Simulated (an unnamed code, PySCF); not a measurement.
# C7H7BO: results and run times by method

C7H7BO (SMILES Bc1cc(C)c(C#C)o1) has 16 atoms, and is taken here as neutral and with spin multiplicity 1. A run at the CCSD(T)/def2-SVP level (161 basis functions) finished in 59 s in the unnamed code, on 4 threads of an Arm Neoverse V1.

Neighbour distances include: C–O 1.35 to 1.38 Å, C–C 1.21 to 1.50 Å, B–C 1.52 Å, C–H 1.07 to 1.10 Å. Single points, computed with the unnamed code. Hardware for each run: 4 threads of an Arm Neoverse V1.

| Method | Basis | Energy (hartree) | Correlation energy (hartree) | Wall time | Notes |
| --- | --- | --- | --- | --- | --- |
| MP2 | def2-TZVPP (377 functions) | −370.16703 | −1.43020 | 13 s | 9 frozen orbitals |
| CCSD(T) | def2-SVP (161 functions) | −369.60220 | −1.27697 | 59 s | 9 frozen orbitals |

No cost ratio is given, since the runs differ in settings.

Another geometry was used too. Neighbour distances include: C–O 1.34 to 1.36 Å, C–C 1.20 to 1.49 Å, B–C 1.52 Å, C–H 1.05 to 1.09 Å. NMR calculation, run with PySCF 2.14.0 (with in-house routines). Settings: pcSseg-1 (188 functions); density fitting; continuum solvent, acetonitrile; PBE0. Result: mean C shielding 71.7 ppm, mean H shielding 27.05 ppm, HOMO–LUMO gap 4.53 eV.

Neighbour distances include: C–O 1.34 to 1.36 Å, C–C 1.20 to 1.49 Å, B–C 1.52 Å, C–H 1.05 to 1.09 Å. Single point, computed with the unnamed code. Settings: def2-SVP (161 functions); no search from other starts. r²SCAN-D4 took 2.2 s on 4 threads of an Arm Neoverse V1. Result: energy −370.44397 hartree.

The CCSD(T)/def2-SVP run was launched with `dft run input.yaml --threads 4 --pin off --max-ram 7830MiB --events-out events.jsonl --progress --plain --runs-dir runs`.

Times are wall-clock times, each measured once on a host shared with other jobs, which makes it rough. The times of the unnamed code are those of a development build of December 2026. Unless noted, its times include a search for a lower state from other starts. Results belong to these settings; their convergence is not shown here.
